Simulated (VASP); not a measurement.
Mg16Sn3Si5 at 2 levels of theory: results, times and hardware

The system is a periodic cell of composition Mg16Sn3Si5. A run at the HSE06 level (96 atoms, 1×1×1 k mesh) took 16 min in VASP, on one NVIDIA H100 GPU and 1 MPI rank on an AMD EPYC 7R13 (Zen 3).

Cell: 96 atoms, space group P1, edges of 12.969 Å, angles of 90°, 22.72 Å³ per atom. Single points with forces, stress and fields on a grid, run with VASP 6.6.1. Settings: plane waves to 520 eV with PAW (Mg, Si, Sn_d); no spin polarisation. Each one ran with one NVIDIA H100 GPU and 1 MPI rank on an AMD EPYC 7R13 (Zen 3).

Method  k mesh         Gap (eV)  Pressure (GPa)  Largest force (eV/Å)  Wall time  Notes
PBEsol  1×1×1 shifted  0.38      −0.1            0.039                 7.6 min    symmetry off
HSE06   1×1×1          –         0.1             0.043                 16 min     PRECFOCK = Fast

No cost ratio is given, since the runs differ in settings. The time of HSE06 includes a first step with PBE, which took 2.5 min.

Each step of the HSE06 run was launched with:
    mpirun -np 1 vasp_gam > vasp.out

Each time is the wall time of a single run on a shared host, where other jobs can slow it. Other jobs may have used the GPU too. Gaps are read on the k mesh, which can miss the band edges. The results hold for the settings shown, and need not be converged.
